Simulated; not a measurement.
The cost of calculations on SnGeSiH2F

SnGeSiH2F has 6 atoms, and is taken here with a charge of +1 and with spin multiplicity 3, which need not be its ground state. A run at the PBE0/def2-TZVPD level (211 basis functions) took 29 s, on 1 thread of an Intel Xeon Platinum 8375C (Ice Lake). Every run below took under a minute.

Neighbour distances include: Sn–Ge 2.63 Å, Ge–Si 2.31 Å, Si–F 1.61 Å, Sn–H 2.09 Å. Single point, computed with an electronic-structure code. Settings: def2-TZVPD (211 functions); unrestricted; core potential. PBE0 took 29 s on 1 thread of an Intel Xeon Platinum 8375C (Ice Lake). Result: energy −2681.16615 hartree.

Another geometry was used too. Neighbour distances include: Sn–Ge 2.62 Å, Ge–Si 2.31 Å, Si–F 1.61 Å, Sn–H 2.09 Å. Single point, computed with an electronic-structure code. Settings: def2-SVP (100 functions); unrestricted; no search from other starts; core potential. r²SCAN-D4 took 5.4 s on 1 thread of an Intel Xeon Platinum 8375C (Ice Lake). Result: energy −2681.14289 hartree.

The PBE0/def2-TZVPD run was launched with:
    dft run input.yaml --threads 1 --pin off --max-ram 2610MiB --events-out events.jsonl --progress --plain --runs-dir runs

Times are wall-clock times, each measured once on a host shared with other jobs, which makes it rough. The program was a development build of December 2026, and later builds may differ in speed. Unless noted, its times include a search for a lower state from other starts. The results hold for the settings shown, and need not be converged.
